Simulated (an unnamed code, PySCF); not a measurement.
# How long does PBE0 take for C5H6F2?

C5H6F2 (SMILES FCC1=C(F)CC1) has 13 atoms, and is taken here as neutral and with spin multiplicity 1. An NMR calculation at the PBE0/pcSseg-1 level (149 basis functions) took 35 s in PySCF, on 1 thread of an Intel Xeon at 2.5 GHz.

Neighbour distances: C–F 1.32 to 1.38 Å, C–C 1.34 to 1.56 Å, C–H 1.10 to 1.11 Å. NMR calculations, run with PySCF 2.14.0 (with in-house routines). Settings: pcSseg-1 (149 functions); density fitting.
- LDA: 16 s on 1 thread of an Arm Neoverse V1; mean C shielding 97.3 ppm, mean H shielding 27.47 ppm, HOMO–LUMO gap 5.16 eV
- PBE: 19 s on 1 thread of an Arm Neoverse V1; mean C shielding 98.7 ppm, mean H shielding 27.91 ppm, HOMO–LUMO gap 5.23 eV
- PBE0 (continuum solvent, chloroform): 35 s on 1 thread of an Intel Xeon at 2.5 GHz; mean C shielding 103.5 ppm, mean H shielding 27.92 ppm, HOMO–LUMO gap 7.44 eV
- WP04: 12 s on 1 thread of an Arm Neoverse V1; mean C shielding 89.2 ppm, mean H shielding 28.41 ppm, HOMO–LUMO gap 6.38 eV
- mPW1PW91: 12 s on 1 thread of an Arm Neoverse V1; mean C shielding 102.6 ppm, mean H shielding 28.09 ppm, HOMO–LUMO gap 7.45 eV

At the same numerical settings on the same kind of machine, mPW1PW91 took about 0.64 times as long as PBE. A ratio under one can come from fewer iterations or a quieter host. No ratio to PBE is drawn for PBE0, since the runs differ in hardware and settings.

Another geometry was used too. Neighbour distances: C–F 1.34 to 1.37 Å, C–C 1.33 to 1.55 Å, C–H 1.09 to 1.10 Å. Single point, run with the unnamed code. Settings: def2-SVP (128 functions); no search from other starts. r²SCAN-D4 result: energy −393.26084 hartree.

The r²SCAN-D4/def2-SVP run was launched with `dft run input.yaml --threads 2 --pin off --max-ram 4350MiB --events-out events.jsonl --progress --plain --runs-dir runs`.

Times are wall-clock times, each measured once on a shared host, where other jobs can slow it. Results belong to these settings; their convergence is not shown here.
